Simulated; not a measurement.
# Timings for SmCuO2: PBE and r²SCAN

The system is a crystal of composition SmCuO2. A run at the r²SCAN level (8 atoms, 6×6×6 k mesh) needed 93 s, on 8 threads of an AMD EPYC 7R32 (Zen 2). Every run below took under five minutes.

Cell: 8 atoms, space group R-3m, edges of 6.622, 12.779 and 13.244 Å, angles of 15.2°, 30.4° and 26.7°, 16.51 Å³ per atom. Single points with forces, stress and populations, run with an electronic-structure code. Settings: a 6×6×6 k mesh; spin-polarised.

| Method | Basis | Gap (eV) | Pressure (GPa) | Wall time | Hardware | Notes |
| --- | --- | --- | --- | --- | --- | --- |
| PBE+U | PAW, 420 eV | 0.17 | −6.5 | 27 s | 8 threads, Arm Neoverse V2 | U = 3 eV on Sm |
| r²SCAN | PAW, 500 eV | 0.51 | −9.4 | 93 s | 8 threads, AMD EPYC 7R32 (Zen 2) | also fields on a grid |

No cost ratio is given, since the runs differ in hardware and settings.

The r²SCAN run was launched with `dft run input.yaml --threads 8 --pin off --max-ram 12288MiB --backend cpu --events-out ev --progress --plain --runs-dir out`.

Times are wall-clock times, each measured once on a shared host, where other jobs can slow it. The program was a development build of December 2026, and later builds may differ in speed. With spin, its times can include a search for a lower state. Gaps are read on the k mesh, which can miss the band edges. Some runs may not have reached the lowest state. The results hold for the settings shown, and need not be converged.
